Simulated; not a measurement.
Timings for CH8BNSi: LDA, CCSD(T) and more

CH8BNSi (SMILES BCN[SiH3]) has 12 atoms, and is taken here as neutral and with spin multiplicity 1. A run at the CCSD(T)/def2-TZVPP level (247 basis functions) needed 2.1 min, on 2 threads of an Intel Xeon 6975P-C (Granite Rapids).

Neighbour distances include: Si–N 1.71 Å, C–N 1.44 Å, B–C 1.54 Å, Si–H 1.49 Å. Single points, computed with an electronic-structure code. Hardware for each run: 2 threads of an Intel Xeon 6975P-C (Granite Rapids).

Method      Basis                       Energy (hartree)  Correlation energy (hartree)  HOMO–LUMO gap (eV)  Dipole (D)  Wall time  Notes
LDA         def2-TZVPP (247 functions)  −409.72141        –                             2.87                –           1.1 s
revPBE-D4   def2-TZVPP (247 functions)  −411.96834        –                             3.08                –           1.6 s
B97M-V      def2-TZVPP (247 functions)  −411.97441        –                             3.72                –           6.0 s
r²SCAN-D4   def2-TZVPP (247 functions)  −411.94240        –                             3.68                0.70        3.4 s      also forces
HSE06-D4    def2-TZVPP (247 functions)  −411.75917        –                             4.58                –           2.5 s
PBE0-D4     def2-TZVPP (247 functions)  −411.77426        –                             5.37                –           2.4 s
r²SCAN0-D4  def2-TZVPP (247 functions)  −411.93068        –                             5.81                –           3.3 s
PBE-QIDH    def2-TZVPP (247 functions)  −411.66770        –                             –                   –           4.4 s      8 frozen orbitals
MP2         def2-QZVPP (481 functions)  −411.31130        −0.65718                      –                   –           21 s       8 frozen orbitals
RPA@PBE     def2-TZVPP (247 functions)  −411.68644        −1.09519                      –                   –           4.8 s      8 frozen orbitals
CCSD(T)     def2-TZVPP (247 functions)  −411.33097        −0.69242                      –                   –           2.1 min    8 frozen orbitals

At the same numerical settings on the same kind of machine, PBE-QIDH/def2-TZVPP took about 4.2 times as long as LDA/def2-TZVPP, RPA@PBE/def2-TZVPP about 4.6 times and CCSD(T)/def2-TZVPP about 120 times. No ratio to LDA/def2-TZVPP is drawn for r²SCAN-D4/def2-TZVPP or MP2/def2-QZVPP, since the runs differ in settings.

The CCSD(T)/def2-TZVPP run was launched with:
    dft run in.yaml --threads 2 --pin off --events-out ev --progress --plain --max-ram 4352MiB

Each time is the wall time of a single run on a host shared with other jobs, which makes it rough. The times of the program are those of a development build of December 2026. Unless noted, its times include a search for a lower state from other starts. The results hold for the settings shown, and need not be converged.
